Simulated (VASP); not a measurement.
How long does r²SCAN take for Cs2SiH2O4?

The system is a periodic cell of composition Cs2SiH2O4. A run at the r²SCAN level (18 atoms, 4×4×3 k mesh) finished in 46 min in VASP, with 1 MPI rank on an AMD EPYC 7R13 (Zen 3).

Cell: 18 atoms, space group P-1, edges of 6.018, 6.264 and 8.846 Å, angles of 76.5°, 71.1° and 86.4°, 17.05 Å³ per atom. Single points with forces, stress and field gradients, run with VASP 6.6.1. Settings: a 4×4×3 k mesh; no spin polarisation. Hardware for each run: 1 MPI rank on an AMD EPYC 7R13 (Zen 3).

Method  Basis                          Gap (eV)  Pressure (GPa)  Largest force (eV/Å)  Wall time
PBE     PAW (Cs_sv, H, O, Si), 520 eV  3.98      0.2             0.104                 13 min
r²SCAN  PAW (Cs_sv, H, O, Si), 580 eV  4.59      −2.4            0.545                 46 min

No ratio is drawn from the two times, since the runs differ in settings. The time of r²SCAN includes a first step with PBE, which took 11 min. A busy host probably lengthened the run of r²SCAN.

Each step of the r²SCAN run was launched with:
    mpirun -np 1 vasp_std > vasp.out

Times are wall-clock times, each measured once on a host shared with other jobs, which makes it rough. Gaps are read on the k mesh, which can miss the band edges. The results hold for the settings shown, and need not be converged.
